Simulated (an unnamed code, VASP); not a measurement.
How long does HSE06 take for TiSi?

The system is a crystal of composition TiSi. A run at the HSE06 level (8 atoms, 4×6×4 k mesh) needed 54 s in the unnamed code, on 8 threads of an Intel Xeon Platinum 8259CL (Cascade Lake).

Cell: 8 atoms, space group Pnma, edges of 6.451, 3.622 and 4.964 Å, angles of 90°, 14.50 Å³ per atom. Single points with forces and stress, computed with the unnamed code. Settings: no spin polarisation.

Method  Basis                         k mesh  Gap (eV)  Pressure (GPa)  Largest force (eV/Å)  Wall time  Hardware
PBEsol  PAW (an earlier set), 420 eV  2×4×4   none      0.0             0.046                 1.4 s      4 threads, Intel Xeon Platinum 8488C (Sapphire Rapids)
r²SCAN  PAW (an earlier set), 500 eV  6×10×8  none      2.7             0.135                 17 s       4 threads, Intel Xeon Platinum 8259CL (Cascade Lake)
HSE06   PAW (an earlier set), 420 eV  4×6×4   none      0.6             0.063                 54 s       8 threads, Intel Xeon Platinum 8259CL (Cascade Lake)

No ratio to PBEsol is drawn for r²SCAN or HSE06, since the runs differ in hardware and settings.

Starting cell: 8 atoms, space group Pnma, edges of 6.512, 3.632 and 4.993 Å, angles of 90°, 14.76 Å³ per atom. Relaxations of cell and atoms, run with VASP 6.6.1. Settings: a 6×10×8 k mesh; no spin polarisation.

Method  Basis                    Relaxed volume (Å³/atom)  Gap (eV)
LDA     PAW (Si, Ti_sv), 500 eV  14.17                     none
r²SCAN  PAW (Si, Ti_sv), 550 eV  14.77                     none

The HSE06 run was launched with:
    dft run input.yaml --threads 8 --pin off --max-ram 22528MiB --backend cpu --events-out ev --progress --plain --runs-dir out

Each time is the wall time of a single run on a host shared with other jobs, which makes it rough. The unnamed code was a development build of December 2026, and later builds may differ in speed. The 2×4×4 mesh is coarse, and a denser one would cost more. Results belong to these settings; their convergence is not shown here.
